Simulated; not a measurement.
# Timings for C3H9NOSi: r²SCAN, CCSD(T) and more

C3H9NOSi (SMILES NC[SiH2]CC=O) has 15 atoms, and is taken here as neutral and with spin multiplicity 1. A run at the CCSD(T)/def2-SVP level (133 basis functions) took 64 s, on 2 threads of an AMD EPYC (Zen 3). Every run below took under five minutes.

Neighbour distances include: Si–C 1.90 to 1.91 Å, C–O 1.21 Å, C–N 1.47 Å, C–C 1.50 Å. Single points, run with an electronic-structure code. Each run used 2 threads of an AMD EPYC (Zen 3).

| Method | Basis | Energy (hartree) | Correlation energy (hartree) | Wall time | Notes |
| --- | --- | --- | --- | --- | --- |
| MP2 | def2-TZVPP (323 functions) | −538.26335 | −1.07519 | 30 s | 10 frozen orbitals |
| CCSD(T) | def2-SVP (133 functions) | −537.75512 | −0.95843 | 64 s | 10 frozen orbitals |

No cost ratio is given, since the runs differ in settings.

Another geometry was used too. Neighbour distances include: Si–C 1.91 to 1.92 Å, C–O 1.20 Å, C–N 1.46 Å, C–C 1.48 Å. Single point, computed with an electronic-structure code. Settings: def2-SVP (133 functions); no search from other starts. r²SCAN-D4 took 5.1 s on 2 threads of an AMD EPYC (Zen 3). Result: energy −538.74008 hartree, HOMO–LUMO gap 4.35 eV.

The CCSD(T)/def2-SVP run was launched with `dft run input.yaml --threads 2 --pin off --max-ram 5220MiB --events-out events.jsonl --progress --plain --runs-dir runs`.

Times are wall-clock times, each measured once on a host shared with other jobs, which makes it rough. The program was a development build of December 2026, and later builds may differ in speed. Unless noted, its times include a search for a lower state from other starts. The results hold for the settings shown, and need not be converged.
